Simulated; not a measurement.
# The cost of calculations on CBF2Si

CBF2Si (SMILES F[C]=B[Si]F) has 5 atoms, and is taken here as neutral and with spin multiplicity 2. A run at the r²SCAN-D4/def2-SVP level (74 basis functions) needed 9.9 s, on 1 thread of an AMD EPYC (Zen 3). Every run below took under a minute.

Neighbour distances: Si–F 1.64 Å, B–Si 1.85 Å, C–F 1.32 Å, B–C 1.33 Å. Single points, run with an electronic-structure code. Settings: unrestricted. Each run used 1 thread of an AMD EPYC (Zen 3).
- r²SCAN-D4 (def2-SVP, 74 functions; no search from other starts): 9.9 s; energy −551.55341 hartree
- HF (STO-3G, 29 functions): 4.2 s; energy −543.27154 hartree

No cost ratio is given, since the runs differ in settings. ⟨S²⟩ of the unrestricted determinant reaches 1.26, against 0.75 for a pure spin state.

The r²SCAN-D4/def2-SVP run was launched with `dft run input.yaml --threads 1 --pin off --max-ram 2610MiB --events-out events.jsonl --progress --plain --runs-dir runs`.

Times are wall-clock times, each measured once on a host shared with other jobs, which makes it rough. The program was a development build of December 2026, and later builds may differ in speed. Unless noted, its times include a search for a lower state from other starts. Results belong to these settings; their convergence is not shown here.
